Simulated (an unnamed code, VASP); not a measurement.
# BeC63: results and run times by method

The system is a supercell of composition BeC63 with a charge of −2 per cell. A run at the PBE0 level (64 atoms, 1×1×1 shifted k mesh) finished in 7.9 min in VASP, with 1 MPI rank on an AMD EPYC (Zen 5).

Cell: 64 atoms, edges of 7.108 Å, angles of 90°, 5.61 Å³ per atom. Single points with forces and stress, run with VASP 6.6.1. Settings: a 1×1×1 shifted k mesh; no spin polarisation; symmetry off.

| Method | Basis | Largest force (eV/Å) | Wall time | Hardware | Notes |
| --- | --- | --- | --- | --- | --- |
| PBEsol | PAW (Be, C), 520 eV | 0.028 | 1.8 min | 1 MPI rank, Intel Xeon |  |
| r²SCAN | PAW (Be, C), 580 eV | 0.233 | 6.7 min | 1 MPI rank, AMD EPYC (Zen 5) |  |
| PBE0 | PAW (Be, C), 520 eV | 0.072 | 7.9 min | 1 MPI rank, AMD EPYC (Zen 5) | PRECFOCK = Fast |

No ratio to PBEsol is drawn for r²SCAN or PBE0, since the runs differ in hardware or settings. The times of r²SCAN and PBE0 include a first step with PBE, which took 2.1 min and 1.8 min.

The cell is the same as above. Single points with forces and populations, run with the unnamed code. Settings: no spin polarisation. Hardware for each run: one NVIDIA H100 GPU and 2 threads of an AMD EPYC 7R13 (Zen 3).

| Method | Basis | k mesh | Gap (eV) | Largest force (eV/Å) | Notes |
| --- | --- | --- | --- | --- | --- |
| PBEsol | PAW, 420 eV | 2×2×2 shifted | 4.06 | 0.281 |  |
| r²SCAN | PAW, 500 eV | 1×1×1 shifted | 4.59 | 0.183 | symmetry off; also analysis of states |

Each step of the PBE0 run was launched with `mpirun -np 1 vasp_std > vasp.out`.

Each time is the wall time of a single run on a shared host, where other jobs can slow it. Gaps lie between the cell's highest filled and lowest empty level on the k mesh. The 1×1×1 mesh is coarse, and a denser one would cost more. Results belong to these settings; their convergence is not shown here.
